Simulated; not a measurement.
# SrCeN2 at 5 levels of theory: results, times and hardware

The system is a crystal of composition SrCeN2. A run at the HSE06 level (4 atoms, 6×6×6 k mesh) took 47 s, on 2 threads of an AMD EPYC 9R45 (Zen 5).

Cell: 4 atoms, space group R-3m, edges of 6.361 Å, angles of 33.4°, 17.34 Å³ per atom. Single points with forces, stress, populations and fields on a grid, computed with an electronic-structure code. Settings: no spin polarisation. Hardware for each run: 2 threads of an AMD EPYC 9R45 (Zen 5).

| Method | Basis | k mesh | Gap (eV) | Pressure (GPa) | Largest force (eV/Å) | Wall time | Notes |
| --- | --- | --- | --- | --- | --- | --- | --- |
| PBE | PAW, 420 eV | 12×12×12 | 1.20 | 0.0 | 0.001 | 25 s | also bands on a path, DOS and Bader charges |
| r²SCAN | PAW, 500 eV | 12×12×12 | 1.43 | −1.4 | 0.012 | 21 s |  |
| HSE06 | PAW, 420 eV | 6×6×6 | 2.14 | −4.3 | 0.261 | 47 s |  |

No ratio to PBE is drawn for r²SCAN or HSE06, since the runs differ in settings.

Starting cell: 4 atoms, space group R-3m, edges of 6.310 Å, angles of 33.5°, 17.00 Å³ per atom. Relaxations at fixed volume, run with an electronic-structure code. Settings: an 8×8×8 k mesh; no spin polarisation. Hardware for each run: 4 threads of an Arm Neoverse V2.

| Method | Basis | Gap (eV) | Wall time |
| --- | --- | --- | --- |
| LDA | PAW, 420 eV | 1.05 | 6.2 s |
| r²SCAN-D4 | PAW, 500 eV | 1.40 | 25 s |

No cost ratio is given, since the runs differ in settings.

Starting cell: 4 atoms, space group R-3m, edges of 6.282 Å, angles of 33.1°, 16.49 Å³ per atom. Relaxation at fixed volume, run with an electronic-structure code. Settings: plane waves to 420 eV with PAW; a 6×6×6 k mesh; no spin polarisation. HSE06 took 2.6 min on 4 threads of an Arm Neoverse V1. Result: gap 2.00 eV.

The HSE06 (single point) run was launched with `dft run input.yaml --threads 2 --pin off --max-ram 3072MiB --backend cpu --events-out ev --progress --plain --runs-dir out`.

Each time is the wall time of a single run on a host shared with other jobs, which makes it rough. The program was a development build of December 2026, and later builds may differ in speed. Gaps are read on the k mesh, which can miss the band edges. The results hold for the settings shown, and need not be converged.
